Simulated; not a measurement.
# C2H7FSi3 at 3 levels of theory: results, times and hardware

C2H7FSi3 (SMILES C#C[Si](F)([SiH3])[SiH3]) has 13 atoms, and is taken here as neutral and with spin multiplicity 1. A run at the CCSD(T)/def2-SVP level (131 basis functions) took 23 s, on 2 threads of an Intel Xeon Platinum 8259CL (Cascade Lake).

Neighbour distances include: Si–Si 2.36 Å, Si–F 1.64 Å, Si–C 1.84 Å, C–C 1.22 Å. Single points, computed with an electronic-structure code. Hardware for each run: 2 threads of an Intel Xeon Platinum 8259CL (Cascade Lake).
- MP2 (def2-TZVPP, 317 functions; 18 frozen orbitals): 19 s; energy −1047.07478 hartree, correlation energy −0.91679 hartree
- CCSD(T) (def2-SVP, 131 functions; 18 frozen orbitals): 23 s; energy −1046.44765 hartree, correlation energy −0.82007 hartree

No cost ratio is given, since the runs differ in settings.

Another geometry was used too. Neighbour distances include: Si–Si 2.32 Å, Si–F 1.64 Å, Si–C 1.86 Å, C–C 1.20 Å. Single point, computed with an electronic-structure code. Settings: def2-SVP (131 functions); no search from other starts. r²SCAN-D4 took 2.9 s on 2 threads of an Intel Xeon Platinum 8259CL (Cascade Lake). Result: energy −1048.13903 hartree, HOMO–LUMO gap 5.04 eV.

The CCSD(T)/def2-SVP run was launched with `dft run input.yaml --threads 2 --pin off --max-ram 5220MiB --events-out events.jsonl --progress --plain --runs-dir runs`.

Times are wall-clock times, each measured once on a host shared with other jobs, which makes it rough. The program was a development build of December 2026, and later builds may differ in speed. Unless noted, its times include a search for a lower state from other starts. Results belong to these settings; their convergence is not shown here.
